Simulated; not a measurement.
What PBE and CCSD(T) cost for CH2InO

CH2InO has 5 atoms, and is taken here as neutral and with spin multiplicity 2. A run at the CCSD(T)/def2-TZVPP level (140 basis functions) finished in 2.1 min, on 2 threads of an Arm Neoverse V1. Every run below took under five minutes.

Neighbour distances: In–C 2.23 Å, C–O 1.36 Å, O–H 0.96 Å, C–H 1.10 Å. Single points, computed with an electronic-structure code. Settings: def2-TZVPP (140 functions); unrestricted; core potential. Hardware for each run: 2 threads of an Arm Neoverse V1.

Method     Energy (hartree)  Correlation energy (hartree)  Wall time  Notes
PBE-D4     −304.53099        –                             4.9 s
r²SCAN-D4  −304.66140        –                             11 s
B3LYP-D4   −304.73007        –                             4.2 s
PBE0-D4    −304.52477        –                             6.0 s
ωB97M-V    −304.55402        –                             14 s
CCSD(T)    −303.78224        −0.68687                      2.1 min    6 frozen orbitals

No ratio to PBE-D4 is drawn for the higher levels, because of different settings or searches for a lower state.

The CCSD(T) run was launched with:
    dft run in.yaml --threads 2 --pin off --events-out ev --progress --plain --max-ram 4352MiB

Each time is the wall time of a single run on a host shared with other jobs, which makes it rough. The program was a development build of December 2026, and later builds may differ in speed. Unless noted, its times include a search for a lower state from other starts. The results hold for the settings shown, and need not be converged.
